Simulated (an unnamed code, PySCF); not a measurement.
# How long does CCSD(T) take for C4H8BFO?

C4H8BFO (SMILES FB1CCCCO1) has 15 atoms, and is taken here as neutral and with spin multiplicity 1. A run at the CCSD(T)/def2-SVP level (138 basis functions) took 30 s in the unnamed code, on 4 threads of an Arm Neoverse V1.

Neighbour distances include: C–O 1.42 Å, B–F 1.33 Å, B–O 1.35 Å, C–C 1.52 to 1.53 Å. Single points, run with the unnamed code. Hardware for each run: 4 threads of an Arm Neoverse V1.

| Method | Basis | Energy (hartree) | Correlation energy (hartree) | Wall time | Notes |
| --- | --- | --- | --- | --- | --- |
| MP2 | def2-TZVPP (329 functions) | −356.64176 | −1.25323 | 8.1 s | 7 frozen orbitals |
| CCSD(T) | def2-SVP (138 functions) | −356.06711 | −1.08938 | 30 s | 7 frozen orbitals |

No ratio is drawn from the two times, since the runs differ in settings.

Another geometry was used too. Neighbour distances include: B–F 1.34 Å, C–O 1.41 Å, B–O 1.33 Å, C–C 1.53 Å. NMR calculation with field gradients, run with PySCF 2.14.0 (with in-house routines). Settings: pcSseg-1 (159 functions); density fitting; PBE0. Result: mean C shielding 152.2 ppm, mean H shielding 29.59 ppm, HOMO–LUMO gap 9.21 eV.

Another geometry was used too. Neighbour distances include: C–O 1.41 Å, B–F 1.34 Å, B–O 1.33 Å, C–C 1.53 Å. Single point, run with the unnamed code. Settings: def2-SVP (138 functions); no search from other starts. r²SCAN-D4 took 2.0 s on 4 threads of an Arm Neoverse V1. Result: energy −356.82308 hartree.

The CCSD(T)/def2-SVP run was launched with `dft run input.yaml --threads 4 --pin off --max-ram 7830MiB --events-out events.jsonl --progress --plain --runs-dir runs`.

Times are wall-clock times, each measured once on a shared host, where other jobs can slow it. The times of the unnamed code are those of a development build of December 2026. Unless noted, its times include a search for a lower state from other starts. The results hold for the settings shown, and need not be converged.
